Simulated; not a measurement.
# What BLYP and PBE0 cost for SnNH7O2

SnNH7O2 has 11 atoms, and is taken here as neutral and with spin multiplicity 1. A geometry optimisation at the PBE0-D4/def2-SVP level (103 basis functions) finished in 32 s, on 2 threads of an Arm Neoverse V2.

Neighbour distances at the start include: Sn–O 1.97 Å, Sn–N 2.09 Å, Sn–H 1.71 to 1.72 Å, O–H 0.96 to 0.99 Å. No bond of normal length joins SnNH5O and H2O, which come within 1.96 Å. Geometry optimisation, computed with an electronic-structure code. Settings: def2-SVP (103 functions); core potential. PBE0-D4 took 32 s on 2 threads of an Arm Neoverse V2. Result: energy −423.33112 hartree, dipole 4.30 D.

Neighbour distances at the start include: Sn–O 2.04 Å, Sn–N 2.10 Å, Sn–H 1.73 to 1.74 Å, O–H 0.98 to 1.00 Å. No bond of normal length joins SnNH5O and H2O, which come within 2.25 Å. Geometry optimisation, run with an electronic-structure code. Settings: def2-SVP (103 functions); core potential. BLYP-D4 took 28 s on 2 threads of an Arm Neoverse V1. Result: energy −423.44122 hartree, dipole 3.02 D.

The PBE0-D4 run was launched with `dft run input.yaml --threads 2 --pin off --max-ram 3072MiB --backend cpu --events-out ev --progress --plain --runs-dir out`.

Times are wall-clock times, each measured once on a host shared with other jobs, which makes it rough. The times of the program are those of a development build of December 2026. Unless noted, its times include a search for a lower state from other starts. Results belong to these settings; their convergence is not shown here.
